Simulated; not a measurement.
# How long does CCSD(T) take for BSi2H7O2?

BSi2H7O2 (SMILES OBO[SiH2][SiH3]) has 12 atoms, and is taken here as neutral and with spin multiplicity 1. A run at the CCSD(T)/def2-TZVPP level (275 basis functions) took 1.7 min, on 4 threads of an Intel Xeon Platinum 8559C (Emerald Rapids). Every run below took under five minutes.

Neighbour distances include: Si–Si 2.35 Å, Si–O 1.66 Å, B–O 1.35 to 1.36 Å, Si–H 1.49 Å. Single points, run with an electronic-structure code. Hardware for each run: 4 threads of an Intel Xeon Platinum 8559C (Emerald Rapids).

| Method | Basis | Energy (hartree) | Correlation energy (hartree) | HOMO–LUMO gap (eV) | Dipole (D) | Wall time | Notes |
| --- | --- | --- | --- | --- | --- | --- | --- |
| LDA | def2-TZVPP (275 functions) | −754.99228 | – | 5.65 | – | 1.6 s |  |
| revPBE-D4 | def2-TZVPP (275 functions) | −758.55902 | – | 5.85 | – | 2.3 s |  |
| B97M-V | def2-TZVPP (275 functions) | −758.53929 | – | 6.28 | – | 7.0 s |  |
| r²SCAN-D4 | def2-TZVPP (275 functions) | −758.57685 | – | 6.36 | 1.22 | 3.8 s | also forces |
| HSE06-D4 | def2-TZVPP (275 functions) | −758.25862 | – | 7.08 | – | 3.5 s |  |
| PBE0-D4 | def2-TZVPP (275 functions) | −758.28139 | – | 7.85 | – | 3.0 s |  |
| ωB97X-V | def2-TZVPP (275 functions) | −758.57377 | – | 12.22 | – | 6.5 s |  |
| B2PLYP | def2-TZVPP (275 functions) | −758.35507 | – | – | – | 5.5 s | 13 frozen orbitals |
| MP2 | def2-QZVPP (521 functions) | −757.50978 | −0.88553 | – | – | 25 s | 13 frozen orbitals |
| RPA@PBE | def2-TZVPP (275 functions) | −757.92759 | −1.40067 | – | – | 6.5 s | 13 frozen orbitals |
| CCSD(T) | def2-TZVPP (275 functions) | −757.50179 | −0.90453 | – | – | 1.7 min | 13 frozen orbitals |

On like hardware and at like settings, B2PLYP/def2-TZVPP took about 3.5 times as long as LDA/def2-TZVPP, RPA@PBE/def2-TZVPP about 4.2 times and CCSD(T)/def2-TZVPP about 66 times. No ratio to LDA/def2-TZVPP is drawn for r²SCAN-D4/def2-TZVPP or MP2/def2-QZVPP, since the runs differ in settings.

Each time is the wall time of a single run on a shared host, where other jobs can slow it. The times of the program are those of a development build of December 2026. Unless noted, its times include a search for a lower state from other starts. The results hold for the settings shown, and need not be converged.
